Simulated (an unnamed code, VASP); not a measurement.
# What PBE and HSE06 cost for InBAs2

The system is a crystal of composition InBAs2. A run at the HSE06 level (8 atoms, 4×4×4 k mesh) needed 12 min in the unnamed code, on 4 threads of an Intel Xeon at 2.5 GHz (Skylake/Cascade Lake).

Cell: 8 atoms, space group R3m, edges of 13.181 Å, angles of 16.7°, 20.73 Å³ per atom. Single points with forces, stress and bands on a path, run with the unnamed code. Settings: no spin polarisation. Each one ran with 4 threads of an Intel Xeon at 2.5 GHz (Skylake/Cascade Lake).

| Method | Basis | k mesh | Gap (eV) | Pressure (GPa) | Largest force (eV/Å) | Wall time | Notes |
| --- | --- | --- | --- | --- | --- | --- | --- |
| PBE | PAW, 420 eV | 8×8×8 | none | 2.0 | 0.176 | 43 s |  |
| r²SCAN | PAW, 500 eV | 8×8×8 | none | 0.0 | 0.000 | 81 s | also fields on a grid |
| HSE06 | PAW, 420 eV | 4×4×4 | none | −0.4 | 0.256 | 12 min |  |

No ratio to PBE is drawn for r²SCAN or HSE06, since the runs differ in settings.

Another cell: 4 atoms, space group R3m, edges of 6.882 Å, angles of 32.4°, 20.79 Å³ per atom. Single points with forces and stress, run with VASP 6.6.1. Settings: no spin polarisation. Each run used 1 MPI rank on an AMD EPYC (Zen 5).

| Method | Basis | k mesh | Gap (eV) | Pressure (GPa) | Largest force (eV/Å) | Notes |
| --- | --- | --- | --- | --- | --- | --- |
| PBE | PAW (As, B, In_d), 500 eV | 6×6×6 | none | 2.2 | 0.239 |  |
| r²SCAN | PAW (As, B, In_d), 550 eV | 6×6×6 | none | 0.2 | 0.112 | also fields on a grid |
| HSE06 | PAW (As, B, In_d), 420 eV | 4×4×4 | none | −0.6 | 0.125 |  |

Starting cell: 4 atoms, space group R3m, edges of 6.951 Å, angles of 32.3°, 21.29 Å³ per atom. Relaxation of cell and atoms, run with the unnamed code. Settings: plane waves to 500 eV with PAW; an 8×8×8 k mesh; no spin polarisation. r²SCAN took 97 s on 2 threads of an Arm Neoverse V1. Result: relaxed volume 20.79 Å³/atom, no gap.

The HSE06 (unnamed code) run was launched with `dft run input.yaml --threads 4 --pin off --max-ram 6451MiB --backend cpu --events-out ev --progress --plain --runs-dir out`.

Each time is the wall time of a single run on a shared host, where other jobs can slow it. The times of the unnamed code are those of a development build of December 2026. The 4×4×4 mesh is coarse, and a denser one would cost more. Results belong to these settings; their convergence is not shown here.
